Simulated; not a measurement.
How long does MP2 take for Be12?

Be12 has 12 atoms, and is taken here with a charge of +1 and with spin multiplicity 2. A run at the MP2/def2-TZVP level (228 basis functions) took 9.0 s, on 4 threads of an Arm Neoverse V2, building on an earlier run. Every run below took under a minute.

Neighbour distances: Be–Be 2.02 to 2.40 Å. Single points, computed with an electronic-structure code. Settings: unrestricted; no search from other starts. Each one ran with 4 threads of an Arm Neoverse V2.

Method    Basis                      Energy (hartree)  Correlation energy (hartree)  Wall time  Notes
LDA       def2-TZVP (228 functions)  −174.18729        –                             4.0 s      started from an earlier run
PBE       def2-TZVP (228 functions)  −176.26169        –                             9.5 s      started from an earlier run; also forces
r²SCAN    def2-TZVP (228 functions)  −176.50855        –                             39 s       started from an earlier run
HF        STO-3G (60 functions)      −172.88447        –                             0.55 s
B3LYP     def2-TZVP (228 functions)  −176.61581        –                             25 s       started from an earlier run
PBE0      def2-TZVP (228 functions)  −176.30927        –                             24 s       started from an earlier run
PBE-QIDH  def2-TZVP (228 functions)  −176.32058        –                             24 s       no frozen orbitals; started from an earlier run
MP2       def2-TZVP (228 functions)  −176.05972        −0.88156                      9.0 s      no frozen orbitals; started from an earlier run

No ratio to PBE/def2-TZVP is drawn for the higher levels, since the runs differ in settings. ⟨S²⟩ of the unrestricted determinant reaches 2.28, against 0.75 for a pure spin state.

The MP2/def2-TZVP run was launched with:
    dft run in.yaml --threads 4 --pin off --events-out ev --progress --plain --max-ram 4787MiB

Each time is the wall time of a single run on a shared host, where other jobs can slow it. The times of the program are those of a development build of December 2026. The results hold for the settings shown, and need not be converged.
